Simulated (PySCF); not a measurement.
# How long does PBE0 take for C6H8O2S?

C6H8O2S (SMILES C#CCC=CS(C)(=O)=O) has 17 atoms, and is taken here as neutral and with spin multiplicity 1. An NMR calculation at the PBE0/pcSseg-1 level (200 basis functions) finished in 39 s in PySCF, on 1 thread of an Intel Xeon at 2.6 GHz. Every run below took under a minute.

Neighbour distances: S–O 1.44 Å, C–S 1.80 to 1.82 Å, C–C 1.20 to 1.50 Å, C–H 1.05 to 1.09 Å. NMR calculations, computed with PySCF 2.14.0 (with in-house routines). Settings: density fitting. Each run used 1 thread of an Intel Xeon at 2.6 GHz.

| Method | Basis | Mean C shielding (ppm) | Mean H shielding (ppm) | HOMO–LUMO gap (eV) | Wall time | Notes |
| --- | --- | --- | --- | --- | --- | --- |
| PBE0 | pcSseg-1 (200 functions) | 99.3 | 27.72 | 6.73 | 39 s | also field gradients |
| WP04 | 6-311G** (218 functions) | 96.5 | 28.69 | 5.72 | 46 s |  |

No ratio is drawn from the two times, since the runs differ in settings.

Each time is the wall time of a single run on a shared host, where other jobs can slow it. The results hold for the settings shown, and need not be converged.
